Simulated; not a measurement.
# What PBE and HSE06 cost for Si24HO47

The system is a supercell of composition Si24HO47. A run at the HSE06 level (72 atoms, 1×1×1 k mesh) finished in 35 s, on one NVIDIA H100 GPU and 4 threads of an AMD EPYC 7R13 (Zen 3). Every run below took under a minute.

Cell: 72 atoms, edges of 9.902, 9.902 and 10.886 Å, angles of 90°, 90° and 120°, 12.84 Å³ per atom. Single points with forces, populations and analysis of states, computed with an electronic-structure code. Settings: spin-polarised.
- PBE (plane waves to 420 eV with PAW; 1×1×1 shifted mesh; symmetry off): 6.8 s on one NVIDIA H100 GPU and 4 threads of an AMD EPYC 7R13 (Zen 3); gap 1.28 eV, largest force 0.215 eV/Å, net moment 1.00 μB
- r²SCAN (plane waves to 500 eV with PAW; 1×1×1 shifted mesh; symmetry off): 5.1 s on one NVIDIA GB200 GPU and 8 threads of an Arm Neoverse V2; gap 2.06 eV, largest force 0.381 eV/Å, net moment 1.00 μB
- HSE06 (plane waves to 420 eV with PAW; 1×1×1 mesh): 35 s on one NVIDIA H100 GPU and 4 threads of an AMD EPYC 7R13 (Zen 3); gap 2.61 eV, largest force 0.472 eV/Å, net moment 1.00 μB

No ratio to PBE is drawn for r²SCAN or HSE06, since the runs differ in hardware or settings.

The HSE06 run was launched with `dft run in.yaml --threads 4 --pin off --max-ram 61750MiB --runs-dir r --events-out ev --progress --plain --backend cuda --devices 0, --max-vram 37GiB`.

Times are wall-clock times, each measured once on a shared host, where other jobs can slow it. Other jobs may have used the GPU too. The times of the program are those of a development build of December 2026. With spin, its times can include a search for a lower state. Gaps lie between the cell's highest filled and lowest empty level on the k mesh. The 1×1×1 mesh is coarse, and a denser one would cost more. The results hold for the settings shown, and need not be converged.
